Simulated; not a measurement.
# Timings for VS2: PBE, r²SCAN and more

The system is a slab of composition VS2. A relaxation of the atoms and part of the cell at the r²SCAN level (3 atoms, 12×12×1 k mesh) took 70 s, on 8 threads of an Intel Xeon at 2.7 GHz.

Starting cell: 3 atoms, edges of 3.183, 3.183 and 25.864 Å, angles of 90°, 90° and 120°. Relaxations of the atoms and part of the cell, run with an electronic-structure code. Further output: populations. Settings: a 12×12×1 k mesh; spin-polarised. Each run used 8 threads of an Intel Xeon at 2.7 GHz.

| Method | Basis | Gap (eV) | Net moment (μB) | Wall time |
| --- | --- | --- | --- | --- |
| PBE-D3(BJ) | PAW, 420 eV | none | 0.25 | 28 s |
| PBEsol | PAW, 420 eV | none | 0.20 | 27 s |
| r²SCAN | PAW, 500 eV | 0.11 | 1.00 | 70 s |

No ratio to PBE-D3(BJ) is drawn for r²SCAN, since the runs differ in settings.

The r²SCAN run was launched with `dft run input.yaml --threads 8 --pin off --max-ram 14336MiB --backend cpu --events-out ev --progress --plain --runs-dir out`.

Each time is the wall time of a single run on a host shared with other jobs, which makes it rough. The program was a development build of December 2026, and later builds may differ in speed. With spin, its times can include a search for a lower state. Gaps lie between the cell's highest filled and lowest empty level on the k mesh. Results belong to these settings; their convergence is not shown here.
